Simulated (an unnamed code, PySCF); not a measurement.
# Timings for C4H14N2Si: PBE, CCSD(T) and more

C4H14N2Si has 21 atoms, and is taken here with a charge of +1 and with spin multiplicity 2. A run at the CCSD(T)/def2-SVP level (172 basis functions) finished in 3.1 min in the unnamed code, on 8 threads of an Arm Neoverse V2.

Neighbour distances: Si–N 1.77 Å, C–N 1.44 Å, Si–H 1.48 Å, C–H 1.10 to 1.11 Å. Single points, computed with the unnamed code. Settings: def2-SVP (172 functions); unrestricted. Each one ran with 8 threads of an Arm Neoverse V2.

| Method | Energy (hartree) | Correlation energy (hartree) | Wall time | Notes |
| --- | --- | --- | --- | --- |
| PBE | −558.79752 | – | 3.9 s |  |
| SVWN5 | −555.73633 | – | 1.7 s |  |
| r²SCAN | −559.12122 | – | 9.3 s |  |
| HF | −556.93609 | – | 2.7 s |  |
| B3LYP | −559.33391 | – | 3.3 s |  |
| PBE0-D4 | −558.87815 | – | 3.3 s |  |
| ωB97M-V | −559.12102 | – | 17 s |  |
| B2PLYP | −558.86661 | – | 6.6 s | 11 frozen orbitals |
| MP2 | −557.91619 | −0.98010 | 3.6 s | 11 frozen orbitals |
| RPA@PBE | −558.56923 | −1.71113 | 6.0 s | 11 frozen orbitals |
| CCSD(T) | −558.05658 | −1.12049 | 3.1 min | 11 frozen orbitals |

No ratio to PBE is drawn for the higher levels, because of different settings or searches for a lower state. MP2 gives 87 % of the correlation energy of CCSD(T). The T1 diagnostic reaches 0.050, so coupled cluster is less dependable here than usual.

Another geometry was used too. Neighbour distances: Si–N 1.71 Å, C–N 1.44 Å, Si–H 1.49 Å, C–H 1.09 to 1.10 Å. Single points, run with PySCF 2.14.0. Settings: def2-SVP (172 functions); unrestricted.

| Method | Energy (hartree) | Notes |
| --- | --- | --- |
| BLYP | −559.13779 |  |
| r²SCAN | −559.10298 |  |
| B3LYP | −559.31443 |  |
| B2PLYP | −558.84577 | 11 frozen orbitals |

The CCSD(T) run was launched with `dft run in.yaml --threads 8 --pin off --max-ram 17400MiB --events-out events.jsonl --progress --plain --runs-dir runs`.

Times are wall-clock times, each measured once on a host shared with other jobs, which makes it rough. The unnamed code was a development build of December 2026, and later builds may differ in speed. Unless noted, its times include a search for a lower state from other starts. The results hold for the settings shown, and need not be converged.
